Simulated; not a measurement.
# How long does r²SCAN take for C3H11AlN?

C3H11AlN (SMILES [CH3][AlH][NH+](C)C) has 16 atoms, and is taken here with a charge of +1 and with spin multiplicity 1. A run at the r²SCAN-D4/def2-SVP level (129 basis functions) needed 2.8 s, on 2 threads of an Arm Neoverse V1.

Neighbour distances include: Al–N 2.03 Å, Al–C 1.96 Å, C–N 1.47 to 1.48 Å, Al–H 1.52 Å. Single points, run with an electronic-structure code. Hardware for each run: 2 threads of an Arm Neoverse V1.
- r²SCAN-D4 (def2-SVP, 129 functions; no search from other starts): 2.8 s; energy −417.55616 hartree
- HF (STO-3G, 40 functions): 0.20 s; energy −411.31400 hartree

No cost ratio is given, since the runs differ in settings.

The r²SCAN-D4/def2-SVP run was launched with `dft run input.yaml --threads 2 --pin off --max-ram 4350MiB --events-out events.jsonl --progress --plain --runs-dir runs`.

Times are wall-clock times, each measured once on a shared host, where other jobs can slow it. The program was a development build of December 2026, and later builds may differ in speed. Unless noted, its times include a search for a lower state from other starts. Results belong to these settings; their convergence is not shown here.
